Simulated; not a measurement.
# What r²SCAN and CCSD(T) cost for C3H5Ge

C3H5Ge (SMILES C[CH+][CH]=[Ge]) has 9 atoms, and is taken here with a charge of +1 and with spin multiplicity 1. A run at the CCSD(T)/def2-SVP level (99 basis functions) took 13 s, on 2 threads of an Intel Xeon at 2.5 GHz (Skylake/Cascade Lake). Every run below took under a minute.

Neighbour distances: Ge–C 1.89 Å, C–C 1.37 to 1.48 Å, C–H 1.10 to 1.11 Å. Single points, run with an electronic-structure code. Each one ran with 2 threads of an Intel Xeon at 2.5 GHz (Skylake/Cascade Lake).
- PBE0 (def2-TZVPD, 210 functions; also forces): 13 s; energy −2193.64365 hartree, HOMO–LUMO gap 5.00 eV
- MP2 (def2-TZVPP, 211 functions; 12 frozen orbitals): 11 s; energy −2192.32700 hartree, correlation energy −0.69049 hartree
- CCSD(T) (def2-SVP, 99 functions; 12 frozen orbitals): 13 s; energy −2191.89208 hartree, correlation energy −0.64901 hartree

No ratio to PBE0/def2-TZVPD is drawn for MP2/def2-TZVPP or CCSD(T)/def2-SVP, since the runs differ in settings.

Another geometry was used too. Neighbour distances: Ge–C 1.92 Å, C–C 1.37 to 1.46 Å, C–H 1.09 to 1.10 Å. Single point, run with an electronic-structure code. Settings: def2-SVP (99 functions); no search from other starts. r²SCAN-D4 took 2.7 s on 2 threads of an Intel Xeon at 2.5 GHz (Skylake/Cascade Lake). Result: energy −2193.57534 hartree, HOMO–LUMO gap 3.07 eV.

The CCSD(T)/def2-SVP run was launched with `dft run input.yaml --threads 2 --pin off --max-ram 4350MiB --events-out events.jsonl --progress --plain --runs-dir runs`.

Times are wall-clock times, each measured once on a shared host, where other jobs can slow it. The program was a development build of December 2026, and later builds may differ in speed. Unless noted, its times include a search for a lower state from other starts. The results hold for the settings shown, and need not be converged.
